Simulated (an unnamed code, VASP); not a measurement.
# What r²SCAN cost for Sr8Zr6B2O24

The system is a supercell of composition Sr8Zr6B2O24. A run at the r²SCAN level (40 atoms, 1×1×1 shifted k mesh) took 5.0 s in the unnamed code, on one NVIDIA GB200 GPU and 8 threads of an Arm Neoverse V2.

Cell: 40 atoms, edges of 8.260 Å, angles of 90°, 14.09 Å³ per atom. Single point with forces, populations and analysis of states, run with the unnamed code. Settings: plane waves to 500 eV with PAW; a 1×1×1 shifted k mesh; spin-polarised; symmetry off. r²SCAN took 5.0 s on one NVIDIA GB200 GPU and 8 threads of an Arm Neoverse V2. Result: gap 0.94 eV, largest force 0.330 eV/Å, net moment 2.00 μB.

The cell is the same as above. Single point with forces, stress and populations, computed with VASP 6.6.1. Settings: plane waves to 520 eV with PAW (B, O, Sr_sv, Zr_sv); a 1×1×1 shifted k mesh; spin-polarised; symmetry off; PBEsol with 1 MPI rank on an AMD EPYC (Zen 5). Result: pressure −3.4 GPa, largest force 0.098 eV/Å, net moment 2.00 μB.

The r²SCAN run was launched with `dft run in.yaml --threads 8 --pin off --max-ram 118750MiB --runs-dir r --events-out ev --progress --plain --backend cuda --devices 0, --max-vram 170GiB`.

Times are wall-clock times, each measured once on a shared host, where other jobs can slow it. Other jobs may have used the GPU too. The times of the unnamed code are those of a development build of December 2026. With spin, its times can include a search for a lower state. Gaps lie between the cell's highest filled and lowest empty level on the k mesh. The 1×1×1 mesh is coarse, and a denser one would cost more. Results belong to these settings; their convergence is not shown here.
